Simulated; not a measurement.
# C2H4Al2F at 2 levels of theory: results, times and hardware

C2H4Al2F has 9 atoms, and is taken here as neutral and with spin multiplicity 2. A run at the r²SCAN-D4/def2-SVP level (98 basis functions) needed 3.3 s, on 2 threads of an Arm Neoverse V1. Every run below took under ten seconds.

Neighbour distances include: Al–F 1.65 Å, Al–C 1.99 to 2.10 Å, C–C 1.31 Å, Al–H 1.53 to 1.54 Å. Single points, computed with an electronic-structure code. Settings: unrestricted. Hardware for each run: 2 threads of an Arm Neoverse V1.
- r²SCAN-D4 (def2-SVP, 98 functions; no search from other starts): 3.3 s; energy −662.85956 hartree
- HF (STO-3G, 37 functions): 0.58 s; energy −653.12383 hartree

No cost ratio is given, since the runs differ in settings. ⟨S²⟩ of the unrestricted determinant reaches 0.93, against 0.75 for a pure spin state.

The r²SCAN-D4/def2-SVP run was launched with `dft run input.yaml --threads 2 --pin off --max-ram 4350MiB --events-out events.jsonl --progress --plain --runs-dir runs`.

Each time is the wall time of a single run on a host shared with other jobs, which makes it rough. The program was a development build of December 2026, and later builds may differ in speed. Unless noted, its times include a search for a lower state from other starts. Results belong to these settings; their convergence is not shown here.
